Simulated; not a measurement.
Timings for BN2H6OF: HF and r²SCAN

BN2H6OF (SMILES [NH3+][BH-](F)NO) has 11 atoms, and is taken here as neutral and with spin multiplicity 1. A run at the r²SCAN-D4/def2-SVP level (100 basis functions) finished in 1.5 s, on 2 threads of an Arm Neoverse V2. Every run below took under ten seconds.

Neighbour distances include: N–O 1.46 Å, B–F 1.39 Å, B–N 1.51 to 1.64 Å, O–H 0.97 Å. Single points, computed with an electronic-structure code. Each one ran with 2 threads of an Arm Neoverse V2.

Method     Basis                     Energy (hartree)  Wall time  Notes
r²SCAN-D4  def2-SVP (100 functions)  −312.67177        1.5 s      no search from other starts
HF         STO-3G (31 functions)     −307.25328        0.12 s

No cost ratio is given, since the runs differ in settings.

The r²SCAN-D4/def2-SVP run was launched with:
    dft run input.yaml --threads 2 --pin off --max-ram 4350MiB --events-out events.jsonl --progress --plain --runs-dir runs

Times are wall-clock times, each measured once on a host shared with other jobs, which makes it rough. The program was a development build of December 2026, and later builds may differ in speed. Unless noted, its times include a search for a lower state from other starts. Results belong to these settings; their convergence is not shown here.
